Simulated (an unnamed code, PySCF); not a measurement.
# What CCSD(T) cost for C5H10SSi

C5H10SSi (SMILES CS[SiH]1CC=CC1) has 17 atoms, and is taken here as neutral and with spin multiplicity 1. A run at the CCSD(T)/def2-SVP level (156 basis functions) finished in 37 s in the unnamed code, on 4 threads of an Arm Neoverse V1.

Neighbour distances include: Si–S 2.14 Å, C–S 1.82 Å, Si–C 1.89 to 1.90 Å, C–C 1.34 to 1.51 Å. NMR calculations, computed with PySCF 2.14.0 (with in-house routines). Settings: pcSseg-1 (183 functions); density fitting. Each run used 1 thread of an Arm Neoverse V2.
- PBE: mean C shielding 112.8 ppm, mean H shielding 28.16 ppm, HOMO–LUMO gap 4.92 eV
- PBE0 (also field gradients and fields on a grid): mean C shielding 117.6 ppm, mean H shielding 28.31 ppm, HOMO–LUMO gap 7.12 eV

Another geometry was used too. Neighbour distances include: Si–S 2.16 Å, C–S 1.84 Å, Si–C 1.91 Å, C–C 1.35 to 1.51 Å. Single points, computed with the unnamed code. Each run used 4 threads of an Arm Neoverse V1.
- MP2 (def2-TZVPP, 379 functions; 15 frozen orbitals): 13 s; energy −882.86940 hartree, correlation energy −1.13459 hartree
- CCSD(T) (def2-SVP, 156 functions; 15 frozen orbitals): 37 s; energy −882.31051 hartree, correlation energy −1.03035 hartree

No cost ratio is given, since the runs differ in settings.

Another geometry was used too. Neighbour distances include: Si–S 2.15 Å, C–S 1.82 Å, Si–C 1.91 Å, C–C 1.32 to 1.50 Å. Single point, computed with the unnamed code. Settings: def2-SVP (156 functions); no search from other starts. r²SCAN-D4 took 2.4 s on 4 threads of an Arm Neoverse V1. Result: energy −883.71973 hartree.

The CCSD(T)/def2-SVP run was launched with `dft run input.yaml --threads 4 --pin off --max-ram 7830MiB --events-out events.jsonl --progress --plain --runs-dir runs`.

Each time is the wall time of a single run on a shared host, where other jobs can slow it. The unnamed code was a development build of December 2026, and later builds may differ in speed. Unless noted, its times include a search for a lower state from other starts. The results hold for the settings shown, and need not be converged.
